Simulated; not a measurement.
How long does CCSD(T) take for BSiH5TeO2?

BSiH5TeO2 (SMILES OB(O)[Te][SiH3]) has 10 atoms, and is taken here as neutral and with spin multiplicity 1. A run at the CCSD(T)/def2-TZVPP level (255 basis functions) needed 3.4 min, on 4 threads of an AMD EPYC 7B13 (Zen 3).

Neighbour distances include: Si–Te 2.49 Å, B–Te 2.20 Å, B–O 1.35 to 1.36 Å, Si–H 1.48 to 1.49 Å. Single points, run with an electronic-structure code. Settings: core potential. Each one ran with 4 threads of an AMD EPYC 7B13 (Zen 3).

Method     Basis                       Energy (hartree)  Correlation energy (hartree)  HOMO–LUMO gap (eV)  Dipole (D)  Wall time  Notes
LDA        def2-TZVPP (255 functions)  −733.12745        –                             4.11                –           1.3 s
revPBE-D4  def2-TZVPP (255 functions)  −735.99801        –                             4.24                –           1.9 s
B97M-V     def2-TZVPP (255 functions)  −735.92930        –                             4.64                –           7.5 s
r²SCAN-D4  def2-TZVPP (255 functions)  −736.04185        –                             4.74                1.64        3.8 s      also forces
HSE06-D4   def2-TZVPP (255 functions)  −735.73382        –                             5.25                –           3.3 s
LC-ωPBE    def2-TZVPP (255 functions)  −735.88343        –                             10.52               –           2.5 s
PBE0-D4    def2-TZVPP (255 functions)  −735.75109        –                             6.01                –           2.8 s
B2PLYP     def2-TZVPP (255 functions)  −735.63062        –                             –                   –           5.5 s      12 frozen orbitals
MP2        def2-QZVPP (473 functions)  −734.89396        −1.38512                      –                   –           20 s       12 frozen orbitals
RPA@PBE    def2-TZVPP (255 functions)  −735.15686        −1.73231                      –                   –           6.0 s      12 frozen orbitals
CCSD(T)    def2-TZVPP (255 functions)  −734.70101        −1.21115                      –                   –           3.4 min    12 frozen orbitals

At the same numerical settings on the same kind of machine, B2PLYP/def2-TZVPP took about 4.2 times as long as LDA/def2-TZVPP, RPA@PBE/def2-TZVPP about 4.6 times and CCSD(T)/def2-TZVPP about 160 times. No ratio to LDA/def2-TZVPP is drawn for r²SCAN-D4/def2-TZVPP or MP2/def2-QZVPP, since the runs differ in settings.

Neighbour distances include: Si–Te 2.49 Å, B–Te 2.20 Å, B–O 1.35 to 1.36 Å, Si–H 1.48 to 1.49 Å. Single points, computed with an electronic-structure code. Settings: core potential.

Method   Basis                       Energy (hartree)  Correlation energy (hartree)  HOMO–LUMO gap (eV)  Dipole (D)  Wall time  Hardware                                            Notes
PBE-D4   def2-TZVPP (255 functions)  −735.69754        –                             4.20                1.51        4.9 s      2 threads, AMD EPYC 7R13 (Zen 3)                    also forces
MP2      def2-QZVPP (473 functions)  −734.89396        −1.38512                      –                   –           12 s       1 × NVIDIA H100 + 2 threads, AMD EPYC 7R13 (Zen 3)  12 frozen orbitals
CCSD(T)  def2-TZVPP (255 functions)  −734.70100        −1.21115                      –                   –           15 s       1 × NVIDIA H100 + 2 threads, AMD EPYC 7R13 (Zen 3)  12 frozen orbitals

No ratio to PBE-D4/def2-TZVPP is drawn for MP2/def2-QZVPP or CCSD(T)/def2-TZVPP, since the runs differ in hardware and settings. A busy host probably lengthened the runs of MP2/def2-QZVPP and CCSD(T)/def2-TZVPP.

Neighbour distances at the start include: Si–Te 2.48 Å, B–Te 2.17 Å, B–O 1.35 to 1.36 Å, Si–H 1.45 to 1.47 Å. Geometry optimisation, run with an electronic-structure code. Settings: def2-TZVP (210 functions); core potential. PBE0-D4 took 1.7 min on one NVIDIA H100 GPU and 2 threads of an AMD EPYC 7R13 (Zen 3). Result: energy −735.74755 hartree, dipole 1.62 D.

A busy host probably lengthened the run of PBE0-D4.

The CCSD(T)/def2-TZVPP (CPU) run was launched with:
    dft run in.yaml --threads 4 --pin off --events-out ev --progress --plain --max-ram 10444MiB

Each time is the wall time of a single run on a host shared with other jobs, which makes it rough. Other jobs may have used the GPU too. The times of the program are those of a development build of December 2026. Unless noted, its times include a search for a lower state from other starts. Results belong to these settings; their convergence is not shown here.
